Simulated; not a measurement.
# What r²SCAN and CCSD(T) cost for C4H7BOSi

C4H7BOSi (SMILES Bc1cocc1[SiH3]) has 14 atoms, and is taken here as neutral and with spin multiplicity 1. A run at the CCSD(T)/def2-SVP level (137 basis functions) needed 27 s, on 2 threads of an Intel Xeon at 2.7 GHz. Every run below took under a minute.

Neighbour distances include: Si–C 1.87 Å, C–O 1.34 to 1.37 Å, C–C 1.36 to 1.47 Å, B–C 1.53 Å. Single points, run with an electronic-structure code. Hardware for each run: 2 threads of an Intel Xeon at 2.7 GHz.

| Method | Basis | Energy (hartree) | Correlation energy (hartree) | Wall time | Notes |
| --- | --- | --- | --- | --- | --- |
| MP2 | def2-TZVPP (326 functions) | −545.17913 | −1.08334 | 20 s | 11 frozen orbitals |
| CCSD(T) | def2-SVP (137 functions) | −544.68141 | −0.97481 | 27 s | 11 frozen orbitals |

No cost ratio is given, since the runs differ in settings.

Another geometry was used too. Neighbour distances include: Si–C 1.87 Å, C–O 1.34 to 1.35 Å, C–C 1.36 to 1.45 Å, B–C 1.53 Å. Single point, run with an electronic-structure code. Settings: def2-SVP (137 functions); no search from other starts. r²SCAN-D4 took 2.5 s on 2 threads of an Intel Xeon at 2.7 GHz. Result: energy −545.70396 hartree, HOMO–LUMO gap 3.91 eV.

The CCSD(T)/def2-SVP run was launched with `dft run input.yaml --threads 2 --pin off --max-ram 5220MiB --events-out events.jsonl --progress --plain --runs-dir runs`.

Times are wall-clock times, each measured once on a host shared with other jobs, which makes it rough. The program was a development build of December 2026, and later builds may differ in speed. Unless noted, its times include a search for a lower state from other starts. The results hold for the settings shown, and need not be converged.
